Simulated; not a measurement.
# Timings for Sn2Te4: PBE, CCSD(T) and more

Sn2Te4 has 6 atoms, and is taken here as neutral and with spin multiplicity 1. A run at the CCSD(T)/def2-SVP level (156 basis functions) took 2.1 min, on 4 threads of an Arm Neoverse V2, building on an earlier run. Every run below took under five minutes.

Neighbour distances: Te–Te 2.79 to 3.10 Å, Sn–Te 2.72 to 3.19 Å. Single points, computed with an electronic-structure code. Settings: no search from other starts; core potential; started from an earlier run. Hardware for each run: 4 threads of an Arm Neoverse V2.

| Method | Basis | Energy (hartree) | Correlation energy (hartree) | HOMO–LUMO gap (eV) | Dipole (D) | Wall time | Notes |
| --- | --- | --- | --- | --- | --- | --- | --- |
| LDA | def2-TZVP (300 functions) | −1498.76894 | – | 1.21 | – | 3.2 s |  |
| PBE-D4 | def2-TZVP (300 functions) | −1500.94899 | – | 1.26 | 2.81 | 6.5 s | also forces |
| r²SCAN-D4 | def2-TZVP (300 functions) | −1501.52230 | – | 1.47 | – | 11 s |  |
| CAM-B3LYP-D4 | def2-TZVP (300 functions) | −1500.86329 | – | 4.43 | – | 17 s |  |
| PBE0-D4 | def2-TZVP (300 functions) | −1501.01021 | – | 2.66 | – | 13 s |  |
| CCSD(T) | def2-SVP (156 functions) | −1495.57591 | −0.74046 | – | – | 2.1 min | 24 frozen orbitals |

No ratio to PBE-D4/def2-TZVP is drawn for the higher levels, since the runs differ in settings.

The CCSD(T)/def2-SVP run was launched with `dft run in.yaml --threads 4 --pin off --events-out ev --progress --plain --max-ram 4787MiB`.

Each time is the wall time of a single run on a host shared with other jobs, which makes it rough. The times of the program are those of a development build of December 2026. The results hold for the settings shown, and need not be converged.
